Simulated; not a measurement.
# GaSiPH2F2 at 2 levels of theory: results, times and hardware

GaSiPH2F2 (SMILES [F][Ga]([F])[SiH]=P) has 7 atoms, and is taken here as neutral and with spin multiplicity 1. A run at the r²SCAN-D4/def2-SVP level (106 basis functions) needed 1.1 s, on 2 threads of an Intel Xeon 6975P-C (Granite Rapids).

Neighbour distances include: Ga–Si 2.41 Å, Ga–F 1.79 Å, Si–P 2.10 Å, P–H 1.40 Å. Single points, computed with an electronic-structure code. Each one ran with 2 threads of an Intel Xeon 6975P-C (Granite Rapids).
- r²SCAN-D4 (def2-SVP, 106 functions; no search from other starts): 1.1 s; energy −2755.90689 hartree, HOMO–LUMO gap 3.16 eV
- HF (STO-3G, 48 functions): 0.22 s; energy −2720.56476 hartree

No ratio is drawn from the two times, since the runs differ in settings.

The r²SCAN-D4/def2-SVP run was launched with `dft run input.yaml --threads 2 --pin off --max-ram 4350MiB --events-out events.jsonl --progress --plain --runs-dir runs`.

Each time is the wall time of a single run on a host shared with other jobs, which makes it rough. The times of the program are those of a development build of December 2026. Unless noted, its times include a search for a lower state from other starts. Results belong to these settings; their convergence is not shown here.
